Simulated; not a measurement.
What r²SCAN and CCSD(T) cost for InSiNH4O

InSiNH4O has 8 atoms, and is taken here as neutral and with spin multiplicity 1. A run at the CCSD(T)/def2-SVP level (92 basis functions) took 26 s, on 1 thread of an Intel Xeon at 2.5 GHz (Skylake/Cascade Lake). Every run below took under a minute.

Neighbour distances include: In–N 2.13 Å, Si–O 1.67 Å, Si–N 1.71 Å, Si–H 1.50 to 1.51 Å. Single points, computed with an electronic-structure code. Settings: core potential. Each one ran with 1 thread of an Intel Xeon at 2.5 GHz (Skylake/Cascade Lake).

Method   Basis                       Energy (hartree)  Correlation energy (hartree)  Wall time  Notes
MP2      def2-TZVPP (210 functions)  −610.81310        −0.85011                      24 s       11 frozen orbitals
CCSD(T)  def2-SVP (92 functions)     −610.25691        −0.57611                      26 s       11 frozen orbitals

No cost ratio is given, since the runs differ in settings.

Another geometry was used too. Neighbour distances include: In–N 2.13 Å, Si–O 1.64 Å, Si–N 1.71 Å, Si–H 1.48 Å. Single point, run with an electronic-structure code. Settings: def2-SVP (92 functions); no search from other starts; core potential. r²SCAN-D4 took 3.3 s on 1 thread of an Intel Xeon at 2.5 GHz (Skylake/Cascade Lake). Result: energy −611.87401 hartree.

The CCSD(T)/def2-SVP run was launched with:
    dft run input.yaml --threads 1 --pin off --max-ram 2610MiB --events-out events.jsonl --progress --plain --runs-dir runs

Each time is the wall time of a single run on a shared host, where other jobs can slow it. The times of the program are those of a development build of December 2026. Unless noted, its times include a search for a lower state from other starts. Results belong to these settings; their convergence is not shown here.
